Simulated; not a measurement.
# TlBr: results and run times by method

The system is a crystal of composition TlBr. A run at the G₀W₀@PBE level (4 atoms, 6×6×2 k mesh) took 28 min, on 2 threads of an Intel Xeon at 2.5 GHz (Skylake/Cascade Lake).

Cell: 4 atoms, space group P6_3/mmc, edges of 4.591, 4.591 and 8.154 Å, angles of 90°, 90° and 120°, 37.21 Å³ per atom. Single points, computed with an electronic-structure code. Settings: no spin polarisation.

| Method | Basis | k mesh | Gap (eV) | Pressure (GPa) | Wall time | Hardware | Notes |
| --- | --- | --- | --- | --- | --- | --- | --- |
| PBE | PAW, 420 eV | 6×6×4 | 1.81 | 0.7 | 4.1 s | 2 threads, Intel Xeon Platinum 8259CL (Cascade Lake) | also forces, stress and bands on a path |
| PBEsol | PAW, 420 eV | 6×6×2 | 1.68 | −1.0 | 2.0 s | 4 threads, Arm Neoverse N1 | also forces and stress |
| r²SCAN | PAW, 500 eV | 6×6×4 | 2.19 | 0.0 | 8.1 s | 2 threads, Intel Xeon Platinum 8259CL (Cascade Lake) | also forces and stress |
| HSE06 | PAW, 420 eV | 6×6×2 | 2.47 | 0.6 | 49 s | 4 threads, Arm Neoverse N1 | also forces and stress |
| G₀W₀@PBE | PAW, 420 eV | 6×6×2 | 3.02 | – | 28 min | 2 threads, Intel Xeon at 2.5 GHz (Skylake/Cascade Lake) | 559 empty bands; screening to 140 eV; contour deformation |

On like hardware and at like settings, HSE06 took about 24 times as long as PBEsol. No ratio to PBEsol is drawn for r²SCAN or G₀W₀@PBE, since the runs differ in hardware and settings. The gap is 0.79 eV wider with HSE06 than with PBEsol. The 3.02 eV of G₀W₀@PBE is a quasiparticle gap; its starting point has 1.81 eV.

Starting cell: 4 atoms, space group P6_3/mmc, edges of 5.703, 5.703 and 6.749 Å, angles of 90°, 90° and 120°, 47.52 Å³ per atom. Relaxations of cell and atoms, run with an electronic-structure code. Settings: a 6×6×4 k mesh; no spin polarisation. Each run used 2 threads of an Intel Xeon at 2.5 GHz (Skylake/Cascade Lake).

| Method | Basis | Relaxed volume (Å³/atom) | Gap (eV) | Wall time | Notes |
| --- | --- | --- | --- | --- | --- |
| PBEsol | PAW, 420 eV | 43.67 | 2.84 | 37 s | also fields on a grid |
| r²SCAN | PAW, 500 eV | 46.02 | 3.44 | 58 s |  |

No ratio is drawn from the two times, since the runs differ in settings.

The G₀W₀@PBE run was launched with `dft run input.yaml --threads 2 --pin off --max-ram 3686MiB --backend cpu --events-out ev --progress --plain --runs-dir out`.

Each time is the wall time of a single run on a shared host, where other jobs can slow it. The times of the program are those of a development build of December 2026. Gaps are read on the k mesh, which can miss the band edges. The results hold for the settings shown, and need not be converged.
